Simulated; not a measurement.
# Timings for SiH4S: PBE, CCSD(T) and more

SiH4S (SMILES [H][H].[SiH]S) has 6 atoms, and is taken here as neutral and with spin multiplicity 1. A run at the CCSD(T)/aug-pcseg-1 level (90 basis functions) finished in 7.5 s, on 1 thread of an Intel Xeon at 2.5 GHz (Skylake/Cascade Lake).

Neighbour distances: Si–S 2.12 Å, S–H 1.35 Å, Si–H 1.52 Å, H–H 0.75 Å. No bond of normal length joins H2 and SiH2S, which come within 2.61 Å. Single points, computed with an electronic-structure code. Settings: aug-pcseg-1 (90 functions). Each run used 1 thread of an Intel Xeon at 2.5 GHz (Skylake/Cascade Lake).

| Method | Energy (hartree) | Correlation energy (hartree) | Wall time | Notes |
| --- | --- | --- | --- | --- |
| PBE-D4 | −689.68621 | – | 3.9 s |  |
| SVWN5 | −687.44677 | – | 1.8 s |  |
| B97M-V | −689.81328 | – | 13 s |  |
| HF | −688.68437 | – | 1.3 s |  |
| B3LYP-D4 | −690.06114 | – | 3.9 s |  |
| LC-ωPBE | −689.79640 | – | 3.6 s |  |
| ωB97M-V | −689.93918 | – | 13 s |  |
| B2PLYP | −689.72518 | – | 5.7 s | 10 frozen orbitals |
| MP2 | −688.93456 | −0.25014 | 2.8 s | 10 frozen orbitals |
| RPA@PBE | −689.13601 | −0.47312 | 6.0 s | 10 frozen orbitals |
| CCSD(T) | −688.98624 | −0.30183 | 7.5 s | 10 frozen orbitals |

At the same numerical settings on the same kind of machine, B97M-V took about 3.3 times as long as PBE-D4, ωB97M-V about 3.3 times and RPA@PBE about 1.5 times. No ratio to PBE-D4 is drawn for the other higher levels, because of different settings or possibly different loads on the hosts. MP2 gives 83 % of the correlation energy of CCSD(T).

The CCSD(T) run was launched with `dft run run.yaml --threads 1 --pin off --max-ram 2610MiB --events-out events.jsonl --progress --plain --runs-dir runs`.

Each time is the wall time of a single run on a host shared with other jobs, which makes it rough. The program was a development build of December 2026, and later builds may differ in speed. Unless noted, its times include a search for a lower state from other starts. The results hold for the settings shown, and need not be converged.
